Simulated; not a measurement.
# How long does CCSD(T) take for Na8?

Na8 has 8 atoms, and is taken here with a charge of +1 and with spin multiplicity 2. A run at the CCSD(T)/def2-SVP level (120 basis functions) took 6.3 min, on 4 threads of an Arm Neoverse N1, building on an earlier run. Every run below took under ten minutes.

Neighbour distances: Na–Na 3.50 to 3.81 Å. Single points, computed with an electronic-structure code. Settings: no search from other starts. Hardware for each run: 4 threads of an Arm Neoverse N1.

| Method | Basis | Energy (hartree) | Correlation energy (hartree) | Wall time | Notes |
| --- | --- | --- | --- | --- | --- |
| PBE | def2-TZVP (256 functions) | −1297.33467 | – | 20 s | unrestricted; started from an earlier run; also forces |
| revPBE | def2-TZVP (256 functions) | −1297.93364 | – | 18 s | unrestricted; started from an earlier run |
| r²SCAN | def2-TZVP (256 functions) | −1297.99737 | – | 2.0 min | unrestricted; started from an earlier run |
| HF | def2-SVP (120 functions) | −1295.81365 | – | 7.5 s | unrestricted; scalar-relativistic; also forces |
| BHLYP | def2-TZVP (256 functions) | −1298.15818 | – | 60 s | unrestricted; started from an earlier run |
| HSE06 | def2-mTZVPP (112 functions) | −1297.39571 | – | 15 s | restricted open-shell; also forces |
| PBE0 | def2-TZVP (256 functions) | −1297.44433 | – | 50 s | unrestricted; started from an earlier run |
| MP2 | def2-TZVP (256 functions) | −1296.12719 | −1.38506 | 43 s | 8 frozen orbitals; unrestricted; started from an earlier run |
| CCSD(T) | def2-SVP (120 functions) | −1294.39366 | −0.12144 | 6.3 min | 8 frozen orbitals; unrestricted; started from an earlier run |

No ratio to PBE/def2-TZVP is drawn for the higher levels, since the runs differ in settings. ⟨S²⟩ of the unrestricted determinant reaches 1.74, against 0.75 for a pure spin state.

The CCSD(T)/def2-SVP run was launched with `dft run in.yaml --threads 4 --pin off --events-out ev --progress --plain --max-ram 4787MiB`.

Times are wall-clock times, each measured once on a host shared with other jobs, which makes it rough. The times of the program are those of a development build of December 2026. The results hold for the settings shown, and need not be converged.
